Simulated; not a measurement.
# What r²SCAN and CCSD(T) cost for C4H10O2

C4H10O2 (SMILES COC(C)(C)O) has 16 atoms, and is taken here as neutral and with spin multiplicity 1. A run at the CCSD(T)/def2-SVP level (134 basis functions) needed 64 s, on 2 threads of an Intel Xeon at 2.5 GHz (Skylake/Cascade Lake).

Neighbour distances: C–O 1.40 to 1.41 Å, C–C 1.52 Å, O–H 0.96 Å, C–H 1.10 to 1.11 Å. Single points, run with an electronic-structure code. Each one ran with 2 threads of an Intel Xeon at 2.5 GHz (Skylake/Cascade Lake).
- MP2 (def2-TZVPP, 326 functions; 6 frozen orbitals): 36 s; energy −308.32000 hartree, correlation energy −1.18075 hartree
- CCSD(T) (def2-SVP, 134 functions; 6 frozen orbitals): 64 s; energy −307.82145 hartree, correlation energy −1.03734 hartree

No ratio is drawn from the two times, since the runs differ in settings.

Another geometry was used too. Neighbour distances: C–O 1.41 to 1.42 Å, C–C 1.53 Å, O–H 0.96 Å, C–H 1.09 Å. Single point, computed with an electronic-structure code. Settings: def2-SVP (134 functions); no search from other starts. r²SCAN-D4 took 5.7 s on 2 threads of an Intel Xeon at 2.5 GHz (Skylake/Cascade Lake). Result: energy −308.48269 hartree, HOMO–LUMO gap 7.69 eV.

The CCSD(T)/def2-SVP run was launched with `dft run input.yaml --threads 2 --pin off --max-ram 5220MiB --events-out events.jsonl --progress --plain --runs-dir runs`.

Each time is the wall time of a single run on a host shared with other jobs, which makes it rough. The times of the program are those of a development build of December 2026. Unless noted, its times include a search for a lower state from other starts. The results hold for the settings shown, and need not be converged.
